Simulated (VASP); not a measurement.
# The cost of calculations on Ti4As3

The system is a crystal of composition Ti4As3. A run at the r²SCAN level (14 atoms, 6×6×6 k mesh) needed 22 min in VASP, with 1 MPI rank on an Intel Xeon 6975P-C (Granite Rapids).

Cell: 14 atoms, space group I-43d, edges of 6.641 Å, angles of 109.5°, 16.11 Å³ per atom. Single points with forces, stress and field gradients, run with VASP 6.6.1. Settings: a 6×6×6 k mesh; no spin polarisation.
- PBE (plane waves to 400 eV with PAW (As, Ti_sv)): 5.7 min with 1 MPI rank on an AMD EPYC 7R13 (Zen 3); no gap, pressure 1.0 GPa, largest force 0.012 eV/Å
- r²SCAN (plane waves to 520 eV with PAW (As, Ti_sv)): 22 min with 1 MPI rank on an Intel Xeon 6975P-C (Granite Rapids); no gap, pressure 0.1 GPa, largest force 0.006 eV/Å

No cost ratio is given, since the runs differ in hardware and settings. The time of r²SCAN includes a first step with PBE, which took 2.8 min. A busy host probably lengthened the run of PBE.

Each step of the r²SCAN run was launched with `mpirun -np 1 vasp_std > vasp.out`.

Times are wall-clock times, each measured once on a host shared with other jobs, which makes it rough. Results belong to these settings; their convergence is not shown here.
